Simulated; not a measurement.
# The cost of calculations on C2H3I

C2H3I has 6 atoms, and is taken here as neutral and with spin multiplicity 1. A run at the CCSD(T)/def2-TZVPP level (154 basis functions) needed 37 s, on 2 threads of an Arm Neoverse V1.

Neighbour distances: C–C 1.20 Å, I–H 1.61 Å, C–H 1.07 Å. No bond of normal length joins C2H2 and HI, which come within 3.57 Å. Single points, computed with an electronic-structure code. Settings: def2-TZVPP (154 functions); core potential. Hardware for each run: 2 threads of an Arm Neoverse V1.
- PBE-D4: 1.3 s; energy −375.54881 hartree
- r²SCAN-D4: 2.6 s; energy −375.73147 hartree
- B3LYP-D4: 1.9 s; energy −375.77716 hartree
- PBE0-D4: 1.8 s; energy −375.57987 hartree, HOMO–LUMO gap 7.34 eV
- ωB97M-V: 6.0 s; energy −375.61163 hartree
- CCSD(T) (6 frozen orbitals): 37 s; energy −374.92872 hartree, correlation energy −0.83459 hartree

With matching settings and hardware, r²SCAN-D4 took about 2.0 times as long as PBE-D4, ωB97M-V about 4.6 times and CCSD(T) about 28 times.

The CCSD(T) run was launched with `dft run in.yaml --threads 2 --pin off --events-out ev --progress --plain --max-ram 4352MiB`.

Times are wall-clock times, each measured once on a shared host, where other jobs can slow it. The program was a development build of December 2026, and later builds may differ in speed. Unless noted, its times include a search for a lower state from other starts. Results belong to these settings; their convergence is not shown here.
